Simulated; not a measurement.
Timings for C4H7BF3N: r²SCAN, CCSD(T) and more

C4H7BF3N (SMILES BNC(C=C)C(F)(F)F) has 16 atoms, and is taken here as neutral and with spin multiplicity 1. A run at the CCSD(T)/def2-SVP level (161 basis functions) took 63 s, on 4 threads of an Arm Neoverse V2. Every run below took under five minutes.

Neighbour distances include: C–F 1.35 to 1.36 Å, C–N 1.46 Å, C–C 1.34 to 1.54 Å, B–N 1.40 Å. Single points, computed with an electronic-structure code. Hardware for each run: 4 threads of an Arm Neoverse V2.

Method   Basis                       Energy (hartree)  Correlation energy (hartree)  Wall time  Notes
MP2      def2-TZVPP (377 functions)  −534.93943        −1.70201                      11 s       9 frozen orbitals
CCSD(T)  def2-SVP (161 functions)    −534.04329        −1.43940                      63 s       9 frozen orbitals

No ratio is drawn from the two times, since the runs differ in settings.

Another geometry was used too. Neighbour distances include: C–F 1.34 Å, C–N 1.44 Å, C–C 1.32 to 1.54 Å, B–N 1.38 Å. Single point, computed with an electronic-structure code. Settings: def2-SVP (161 functions); no search from other starts. r²SCAN-D4 took 1.9 s on 4 threads of an Arm Neoverse V2. Result: energy −535.11405 hartree.

The CCSD(T)/def2-SVP run was launched with:
    dft run input.yaml --threads 4 --pin off --max-ram 7830MiB --events-out events.jsonl --progress --plain --runs-dir runs

Each time is the wall time of a single run on a shared host, where other jobs can slow it. The times of the program are those of a development build of December 2026. Unless noted, its times include a search for a lower state from other starts. Results belong to these settings; their convergence is not shown here.
